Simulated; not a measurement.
# Timings for ZnSi47C48H: PBE, HSE06 and more

The system is a supercell of composition ZnSi47C48H. A run at the HSE06 level (97 atoms, 1×1×1 shifted k mesh) took 9.0 min, on 8 threads of an Intel Xeon Platinum 8259CL (Cascade Lake), building on an earlier run. Every run below took under ten minutes.

Cell: 97 atoms, edges of 10.718, 10.718 and 10.129 Å, angles of 90°, 90° and 120°, 10.39 Å³ per atom. Single points with forces, computed with an electronic-structure code. Settings: spin-polarised; total moment held. Hardware for each run: 8 threads of an Intel Xeon Platinum 8259CL (Cascade Lake).
- PBE (plane waves to 420 eV with PAW (an earlier set); 2×2×2 shifted mesh; started from an earlier run; also populations, field gradients and analysis of states): 1.9 min; gap 0.11 eV, largest force 0.048 eV/Å, net moment 1.00 μB
- r²SCAN (plane waves to 500 eV with PAW (an earlier set); 1×1×1 shifted mesh): 64 s; gap 0.35 eV, largest force 0.396 eV/Å, net moment 1.00 μB
- HSE06 (plane waves to 420 eV with PAW (an earlier set); 1×1×1 shifted mesh; started from an earlier run; also populations, field gradients and analysis of states): 9.0 min; largest force 0.326 eV/Å

No ratio to PBE is drawn for r²SCAN or HSE06, since the runs differ in settings. At one k point in this cell, the results of HSE06 may be off.

The HSE06 run was launched with `dft run input.yaml --threads 8 --pin off --max-ram 19783MiB --backend cpu --events-out ev --progress --plain --runs-dir out`.

Each time is the wall time of a single run on a host shared with other jobs, which makes it rough. The program was a development build of December 2026, and later builds may differ in speed. With spin, its times can include a search for a lower state. Gaps lie between the cell's highest filled and lowest empty level on the k mesh. Results belong to these settings; their convergence is not shown here.
